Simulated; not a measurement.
# What LDA and CCSD(T) cost for C2H8InNO2

C2H8InNO2 (SMILES C[O][In]([NH2])[O]C) has 14 atoms, and is taken here as neutral and with spin multiplicity 1. A run at the CCSD(T)/def2-SVP level (136 basis functions) needed 19 s, on 8 threads of an Arm Neoverse V1. Every run below took under a minute.

Neighbour distances include: In–O 1.97 to 1.98 Å, In–N 2.01 Å, C–O 1.40 to 1.41 Å, N–H 1.01 Å. Single points, run with an electronic-structure code. Settings: core potential. Each one ran with 8 threads of an Arm Neoverse V1.

| Method | Basis | Energy (hartree) | Correlation energy (hartree) | HOMO–LUMO gap (eV) | Dipole (D) | Wall time | Notes |
| --- | --- | --- | --- | --- | --- | --- | --- |
| LDA | def2-TZVPP (317 functions) | −473.88421 | – | 3.37 | – | 1.4 s |  |
| revPBE-D4 | def2-TZVPP (317 functions) | −476.47452 | – | 3.56 | – | 2.0 s |  |
| B97M-V | def2-TZVPP (317 functions) | −476.43331 | – | 3.96 | – | 10 s |  |
| r²SCAN-D4 | def2-TZVPP (317 functions) | −476.40761 | – | 4.04 | 2.09 | 4.8 s | also forces |
| HSE06-D4 | def2-TZVPP (317 functions) | −476.15374 | – | 5.14 | – | 3.5 s |  |
| PBE0-D4 | def2-TZVPP (317 functions) | −476.16997 | – | 5.92 | – | 3.2 s |  |
| r²SCAN0-D4 | def2-TZVPP (317 functions) | −476.33115 | – | 6.28 | – | 5.5 s |  |
| B2PLYP | def2-TZVPP (317 functions) | −476.06133 | – | – | – | 6.5 s | 9 frozen orbitals |
| MP2 | def2-TZVPP (317 functions) | −475.23332 | −1.33369 | – | – | 4.4 s | 9 frozen orbitals |
| RPA@PBE | def2-TZVPP (317 functions) | −475.88169 | −2.07000 | – | – | 8.5 s | 9 frozen orbitals |
| CCSD(T) | def2-SVP (136 functions) | −474.54006 | −0.99839 | – | – | 19 s | 9 frozen orbitals |

On like hardware and at like settings, B2PLYP/def2-TZVPP took about 4.6 times as long as LDA/def2-TZVPP, MP2/def2-TZVPP about 3.1 times and RPA@PBE/def2-TZVPP about 6.0 times. No ratio to LDA/def2-TZVPP is drawn for r²SCAN-D4/def2-TZVPP or CCSD(T)/def2-SVP, since the runs differ in settings.

The CCSD(T)/def2-SVP run was launched with `dft run in.yaml --threads 8 --pin off --events-out ev --progress --plain --max-ram 18278MiB`.

Times are wall-clock times, each measured once on a shared host, where other jobs can slow it. The times of the program are those of a development build of December 2026. Unless noted, its times include a search for a lower state from other starts. Results belong to these settings; their convergence is not shown here.
